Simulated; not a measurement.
The cost of calculations on C3H11AlSi

C3H11AlSi (SMILES C[Si](C)(C)[AlH2]) has 16 atoms, and is taken here as neutral and with spin multiplicity 1. A run at the CCSD(T)/def2-TZVPP level (331 basis functions) finished in 26 min, on 4 threads of an Arm Neoverse V2.

Neighbour distances: Al–Si 2.47 Å, Si–C 1.88 to 1.89 Å, Al–H 1.60 Å, C–H 1.09 Å. Single points, computed with an electronic-structure code. Each one ran with 4 threads of an Arm Neoverse V2.

Method     Basis                       Energy (hartree)  Correlation energy (hartree)  HOMO–LUMO gap (eV)  Dipole (D)  Wall time  Notes
LDA        def2-TZVPP (331 functions)  −649.53467        –                             3.00                –           2.5 s
revPBE-D4  def2-TZVPP (331 functions)  −652.81482        –                             3.23                –           3.7 s
B97M-V     def2-TZVPP (331 functions)  −652.81171        –                             3.47                –           16 s
r²SCAN-D4  def2-TZVPP (331 functions)  −652.80223        –                             3.62                1.23        8.5 s      also forces
BHLYP-D4   def2-TZVPP (331 functions)  −652.86997        –                             6.73                –           6.0 s
HSE06-D4   def2-TZVPP (331 functions)  −652.53113        –                             4.21                –           6.0 s
PBE0-D4    def2-TZVPP (331 functions)  −652.55293        –                             4.97                –           6.0 s
PBE-QIDH   def2-TZVPP (331 functions)  −652.35346        –                             –                   –           11 s       13 frozen orbitals
MP2        def2-QZVPP (641 functions)  −651.74611        −0.79311                      –                   –           55 s       13 frozen orbitals
RPA@PBE    def2-TZVPP (331 functions)  −652.21418        −1.33986                      –                   –           11 s       13 frozen orbitals
CCSD(T)    def2-TZVPP (331 functions)  −651.77793        −0.84654                      –                   –           26 min     13 frozen orbitals

On like hardware and at like settings, PBE-QIDH/def2-TZVPP took about 4.3 times as long as LDA/def2-TZVPP, RPA@PBE/def2-TZVPP about 4.5 times and CCSD(T)/def2-TZVPP about 620 times. No ratio to LDA/def2-TZVPP is drawn for r²SCAN-D4/def2-TZVPP or MP2/def2-QZVPP, since the runs differ in settings.

The CCSD(T)/def2-TZVPP run was launched with:
    dft run in.yaml --threads 4 --pin off --events-out ev --progress --plain --max-ram 11315MiB

Each time is the wall time of a single run on a host shared with other jobs, which makes it rough. The times of the program are those of a development build of December 2026. Unless noted, its times include a search for a lower state from other starts. The results hold for the settings shown, and need not be converged.
